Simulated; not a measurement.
# How long does CCSD(T) take for CH5F2GaSi?

CH5F2GaSi (SMILES C[SiH](F)[GaH][F]) has 10 atoms, and is taken here as neutral and with spin multiplicity 1. A run at the CCSD(T)/def2-TZVPP level (253 basis functions) needed 4.0 min, on 4 threads of an Arm Neoverse V2. Every run below took under five minutes.

Neighbour distances include: Ga–Si 2.42 Å, Ga–F 1.77 Å, Si–F 1.61 Å, Si–C 1.86 Å. Single points, run with an electronic-structure code. Hardware for each run: 4 threads of an Arm Neoverse V2.

| Method | Basis | Energy (hartree) | Correlation energy (hartree) | HOMO–LUMO gap (eV) | Dipole (D) | Wall time | Notes |
| --- | --- | --- | --- | --- | --- | --- | --- |
| LDA | def2-TZVPP (253 functions) | −2449.52575 | – | 3.70 | – | 1.3 s |  |
| revPBE-D4 | def2-TZVPP (253 functions) | −2455.11339 | – | 3.91 | – | 2.2 s |  |
| B97M-V | def2-TZVPP (253 functions) | −2454.86740 | – | 4.22 | – | 8.5 s |  |
| r²SCAN-D4 | def2-TZVPP (253 functions) | −2455.23831 | – | 4.31 | 1.38 | 5.0 s | also forces |
| HSE06-D4 | def2-TZVPP (253 functions) | −2454.74964 | – | 5.04 | – | 3.8 s |  |
| PBE0-D4 | def2-TZVPP (253 functions) | −2454.76793 | – | 5.80 | – | 3.4 s |  |
| ωB97X-V | def2-TZVPP (253 functions) | −2455.07813 | – | 9.98 | – | 9.0 s |  |
| B2PLYP | def2-TZVPP (253 functions) | −2454.75158 | – | – | – | 6.0 s | 17 frozen orbitals |
| MP2 | def2-QZVPP (480 functions) | −2453.47535 | −1.33932 | – | – | 24 s | 17 frozen orbitals |
| RPA@PBE | def2-TZVPP (253 functions) | −2453.61055 | −1.62137 | – | – | 5.5 s | 17 frozen orbitals |
| CCSD(T) | def2-TZVPP (253 functions) | −2453.15853 | −1.08387 | – | – | 4.0 min | 17 frozen orbitals |

With matching settings and hardware, B2PLYP/def2-TZVPP took about 4.6 times as long as LDA/def2-TZVPP, RPA@PBE/def2-TZVPP about 4.2 times and CCSD(T)/def2-TZVPP about 180 times. No ratio to LDA/def2-TZVPP is drawn for r²SCAN-D4/def2-TZVPP or MP2/def2-QZVPP, since the runs differ in settings.

The CCSD(T)/def2-TZVPP run was launched with `dft run in.yaml --threads 4 --pin off --events-out ev --progress --plain --max-ram 10444MiB`.

Each time is the wall time of a single run on a host shared with other jobs, which makes it rough. The times of the program are those of a development build of December 2026. Unless noted, its times include a search for a lower state from other starts. The results hold for the settings shown, and need not be converged.
